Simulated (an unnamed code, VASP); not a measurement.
# How long does r²SCAN take for YBBr6?

The system is a crystal of composition YBBr6. A relaxation of cell and atoms at the r²SCAN+rVV10 level (8 atoms, 6×6×4 k mesh) needed 2.1 min in the unnamed code, on 4 threads of an Arm Neoverse V1.

Starting cell: 8 atoms, space group P4/mmm, edges of 4.878, 4.878 and 8.087 Å, angles of 90°, 24.05 Å³ per atom. Relaxation of cell and atoms, computed with the unnamed code. Further output: fields on a grid. Settings: plane waves to 500 eV with PAW; a 6×6×4 k mesh; no spin polarisation. r²SCAN+rVV10 took 2.1 min on 4 threads of an Arm Neoverse V1. Result: relaxed volume 26.45 Å³/atom, no gap.

Another cell: 8 atoms, space group P4/mmm, edges of 4.255, 4.255 and 11.332 Å, angles of 90°, 25.64 Å³ per atom. Single point with forces, stress and fields on a grid, run with VASP 6.6.1. Settings: plane waves to 500 eV with PAW (B, Br, Y_sv); a 4×4×2 k mesh; no spin polarisation; PBEsol. Result: no gap, pressure 0.0 GPa, largest force 0.005 eV/Å.

The r²SCAN+rVV10 run was launched with `dft run input.yaml --threads 4 --pin off --max-ram 4608MiB --backend cpu --events-out ev --progress --plain --runs-dir out`.

Each time is the wall time of a single run on a shared host, where other jobs can slow it. The unnamed code was a development build of December 2026, and later builds may differ in speed. Results belong to these settings; their convergence is not shown here.
